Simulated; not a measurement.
What PBE and CCSD(T) cost for BSiH3F

BSiH3F (SMILES FB[SiH2+]) has 6 atoms, and is taken here with a charge of +1 and with spin multiplicity 1. A run at the CCSD(T)/def2-TZVPP level (146 basis functions) needed 11 s, on 2 threads of an Arm Neoverse V1. Every run below took under a minute.

Neighbour distances: B–Si 2.08 Å, B–F 1.29 Å, Si–H 1.48 Å, B–H 1.19 Å. Single points, run with an electronic-structure code. Settings: def2-TZVPP (146 functions). Each one ran with 2 threads of an Arm Neoverse V1.

Method     Energy (hartree)  Correlation energy (hartree)  HOMO–LUMO gap (eV)  Wall time  Notes
PBE-D4     −415.44320        –                             –                   1.1 s
r²SCAN-D4  −415.64279        –                             –                   2.2 s
B3LYP-D4   −415.76882        –                             –                   1.4 s
PBE0-D4    −415.47788        –                             4.90                1.2 s
ωB97M-V    −415.67056        –                             –                   5.5 s
CCSD(T)    −415.06764        −0.47881                      –                   11 s       7 frozen orbitals

On like hardware and at like settings, r²SCAN-D4 took about 2.1 times as long as PBE-D4, ωB97M-V about 5.2 times and CCSD(T) about 10 times.

The CCSD(T) run was launched with:
    dft run in.yaml --threads 2 --pin off --events-out ev --progress --plain --max-ram 4352MiB

Each time is the wall time of a single run on a host shared with other jobs, which makes it rough. The times of the program are those of a development build of December 2026. Unless noted, its times include a search for a lower state from other starts. The results hold for the settings shown, and need not be converged.
